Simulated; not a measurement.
# Timings for Pb3: PBE, RPA@PBE and more

Pb3 has 3 atoms, and is taken here as neutral and with spin multiplicity 3, which need not be its ground state. A run at the RPA@PBE/def2-TZVP level (150 basis functions) needed 6.0 s, on 4 threads of an Arm Neoverse V2, building on an earlier run. Every run below took under a minute.

Neighbour distances: Pb–Pb 3.03 Å. Single points, run with an electronic-structure code. Settings: def2-TZVP (150 functions); unrestricted; no search from other starts; core potential; started from an earlier run. Each run used 4 threads of an Arm Neoverse V2.

| Method | Energy (hartree) | Correlation energy (hartree) | Wall time | Notes |
| --- | --- | --- | --- | --- |
| PBE-D4 | −578.79056 | – | 2.2 s |  |
| revPBE-D4 | −578.93588 | – | 2.2 s |  |
| r²SCAN-D4 | −578.95677 | – | 6.5 s |  |
| CAM-B3LYP-D4 | −578.57474 | – | 11 s |  |
| HSE06-D4 | −578.68780 | – | 3.7 s |  |
| PBE0-D4 | −578.68860 | – | 3.6 s |  |
| B2PLYP | −578.00847 | – | 6.0 s | 12 frozen orbitals |
| MP2 | −576.73316 | −1.16978 | 8.0 s | 12 frozen orbitals |
| RPA@PBE | −576.96305 | −1.45007 | 6.0 s | 12 frozen orbitals |

No ratio to PBE-D4 is drawn for the higher levels, because of a start from an earlier run. ⟨S²⟩ of the unrestricted determinant reaches 2.43, against 2.00 for a pure spin state.

The RPA@PBE run was launched with `dft run in.yaml --threads 4 --pin off --events-out ev --progress --plain --max-ram 3916MiB`.

Each time is the wall time of a single run on a host shared with other jobs, which makes it rough. The program was a development build of December 2026, and later builds may differ in speed. The results hold for the settings shown, and need not be converged.
